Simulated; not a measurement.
# C14H14O2Ru at 6 levels of theory: results, times and hardware

C14H14O2Ru has 31 atoms, and is taken here as neutral and with spin multiplicity 3, which need not be its ground state. A run at the B2PLYP/def2-TZVP level (620 basis functions) needed 15 s, on one NVIDIA H100 GPU and 2 threads of an AMD EPYC 7R13 (Zen 3), building on an earlier run. Every run below took under a minute.

Neighbour distances: Ru–C 2.19 to 2.46 Å, C–O 1.24 Å, C–C 1.44 to 1.52 Å, C–H 1.10 to 1.11 Å. Single points, run with an electronic-structure code. Settings: def2-TZVP (620 functions); unrestricted; no search from other starts; density fitting; core potential; started from an earlier run. Hardware for each run: one NVIDIA H100 GPU and 2 threads of an AMD EPYC 7R13 (Zen 3).
- BLYP-D4: 8.5 s; energy −787.30705 hartree
- PBE-D4: 7.0 s; energy −786.74753 hartree
- r²SCAN-D4: 10 s; energy −787.20625 hartree
- HF: 6.0 s; energy −782.36147 hartree
- PBE0-D4: 9.0 s; energy −786.74243 hartree
- B2PLYP (16 frozen orbitals): 15 s; energy −786.80718 hartree

No ratio to PBE-D4 is drawn for r²SCAN-D4, PBE0-D4 or B2PLYP, because of a start from an earlier run. ⟨S²⟩ of the unrestricted determinant reaches 2.36, against 2.00 for a pure spin state.

The B2PLYP run was launched with `dft run in.yaml --threads 2 --pin off --events-out ev --progress --plain --max-ram 22528MiB --backend cuda --devices 0, --max-vram 18GiB`.

Each time is the wall time of a single run on a host shared with other jobs, which makes it rough. Other jobs may have used the GPU too. The program was a development build of December 2026, and later builds may differ in speed. Results belong to these settings; their convergence is not shown here.
